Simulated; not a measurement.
# What PBE and r²SCAN cost for Zr2Sn

The system is a crystal of composition Zr2Sn. A relaxation of cell and atoms at the r²SCAN level (6 atoms, 8×8×8 k mesh) finished in 1.7 min, on 1 thread of an Arm Neoverse V1. Every run below took under five minutes.

Starting cell: 6 atoms, space group Fd-3m, edges of 5.783 Å, angles of 60°, 22.79 Å³ per atom. Relaxations of cell and atoms, computed with an electronic-structure code. Settings: an 8×8×8 k mesh; no spin polarisation.
- PBE (plane waves to 420 eV with PAW; also fields on a grid): 64 s on 1 thread of an Arm Neoverse V2; relaxed volume 23.48 Å³/atom, no gap
- r²SCAN (plane waves to 500 eV with PAW): 1.7 min on 1 thread of an Arm Neoverse V1; relaxed volume 23.21 Å³/atom, no gap

No ratio is drawn from the two times, since the runs differ in hardware and settings.

The r²SCAN run was launched with `dft run input.yaml --threads 1 --pin off --max-ram 3072MiB --backend cpu --events-out ev --progress --plain --runs-dir out`.

Each time is the wall time of a single run on a shared host, where other jobs can slow it. The program was a development build of December 2026, and later builds may differ in speed. The results hold for the settings shown, and need not be converged.
